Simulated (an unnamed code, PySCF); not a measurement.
# C4H13PSi at 4 levels of theory: results, times and hardware

C4H13PSi (SMILES CC(C)(C)[SiH2]P) has 19 atoms, and is taken here as neutral and with spin multiplicity 1. A run at the CCSD(T)/def2-SVP level (157 basis functions) needed 26 s in the unnamed code, on 4 threads of an Arm Neoverse V2.

Neighbour distances include: Si–P 2.29 Å, Si–C 1.93 Å, C–C 1.54 Å, P–H 1.43 Å. Single points, computed with the unnamed code. Hardware for each run: 4 threads of an Arm Neoverse V2.
- MP2 (def2-TZVPP, 390 functions; 14 frozen orbitals): 9.6 s; energy −789.79615 hartree, correlation energy −1.00199 hartree
- CCSD(T) (def2-SVP, 157 functions; 14 frozen orbitals): 26 s; energy −789.33974 hartree, correlation energy −0.93495 hartree

No ratio is drawn from the two times, since the runs differ in settings.

Another geometry was used too. Neighbour distances include: Si–P 2.24 Å, Si–C 1.92 Å, C–C 1.53 Å, P–H 1.38 Å. TDDFT calculation with polarisability, run with PySCF 2.14.0 (with in-house routines). Settings: def2-SVPD (232 functions); density fitting; PBE0 (6 singlets and 2 triplets). Result: lowest singlet excitation 6.44 eV, HOMO–LUMO gap 7.67 eV.

Neighbour distances include: Si–P 2.24 Å, Si–C 1.92 Å, C–C 1.53 Å, P–H 1.38 Å. Single point, computed with the unnamed code. Settings: def2-SVP (157 functions); no search from other starts. r²SCAN-D4 took 1.9 s on 4 threads of an Arm Neoverse V2. Result: energy −790.63264 hartree.

The CCSD(T)/def2-SVP run was launched with `dft run input.yaml --threads 4 --pin off --max-ram 7830MiB --events-out events.jsonl --progress --plain --runs-dir runs`.

Times are wall-clock times, each measured once on a host shared with other jobs, which makes it rough. The unnamed code was a development build of December 2026, and later builds may differ in speed. Unless noted, its times include a search for a lower state from other starts. The results hold for the settings shown, and need not be converged.
